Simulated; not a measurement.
# The cost of calculations on C5H9NS

C5H9NS (SMILES CC1CN=C(S)C1) has 16 atoms, and is taken here as neutral and with spin multiplicity 1. A run at the CCSD(T)/def2-SVP level (147 basis functions) took 55 s, on 2 threads of an Arm Neoverse V2. Every run below took under a minute.

Neighbour distances include: C–S 1.76 Å, C–N 1.29 to 1.47 Å, C–C 1.52 to 1.56 Å, S–H 1.36 Å. Single points, run with an electronic-structure code. Hardware for each run: 2 threads of an Arm Neoverse V2.
- MP2 (def2-TZVPP, 354 functions; 11 frozen orbitals): 17 s; energy −647.86687 hartree, correlation energy −1.21871 hartree
- CCSD(T) (def2-SVP, 147 functions; 11 frozen orbitals): 55 s; energy −647.33223 hartree, correlation energy −1.09669 hartree

No ratio is drawn from the two times, since the runs differ in settings.

Another geometry was used too. Neighbour distances include: C–S 1.74 Å, C–N 1.26 to 1.44 Å, C–C 1.50 to 1.56 Å, S–H 1.33 Å. Single point, computed with an electronic-structure code. Settings: def2-SVP (147 functions); no search from other starts. r²SCAN-D4 took 3.6 s on 2 threads of an Arm Neoverse V2. Result: energy −648.40081 hartree, HOMO–LUMO gap 5.34 eV.

The CCSD(T)/def2-SVP run was launched with `dft run input.yaml --threads 2 --pin off --max-ram 5220MiB --events-out events.jsonl --progress --plain --runs-dir runs`.

Times are wall-clock times, each measured once on a host shared with other jobs, which makes it rough. The times of the program are those of a development build of December 2026. Unless noted, its times include a search for a lower state from other starts. The results hold for the settings shown, and need not be converged.
